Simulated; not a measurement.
# The cost of calculations on BSe4

The system is a crystal of composition BSe4. A run at the r²SCAN level (5 atoms, 8×8×8 k mesh) took 29 s, on 1 thread of an Intel Xeon Platinum 8259CL (Cascade Lake).

Cell: 5 atoms, space group P-43m, edges of 4.640 Å, angles of 90°, 19.98 Å³ per atom. Single points with forces and stress, computed with an electronic-structure code. Settings: an 8×8×8 k mesh; no spin polarisation. Hardware for each run: 1 thread of an Intel Xeon Platinum 8259CL (Cascade Lake).
- PBE (plane waves to 420 eV with PAW; also bands on a path, DOS, Bader charges, populations and fields on a grid): 1.9 min; no gap, pressure 0.0 GPa, largest force 0.000 eV/Å
- r²SCAN (plane waves to 500 eV with PAW): 29 s; no gap, pressure −0.6 GPa, largest force 0.180 eV/Å

No cost ratio is given, since the runs differ in settings.

The r²SCAN run was launched with `dft run input.yaml --threads 1 --pin off --max-ram 2560MiB --backend cpu --events-out ev --progress --plain --runs-dir out`.

Each time is the wall time of a single run on a host shared with other jobs, which makes it rough. The program was a development build of December 2026, and later builds may differ in speed. Results belong to these settings; their convergence is not shown here.
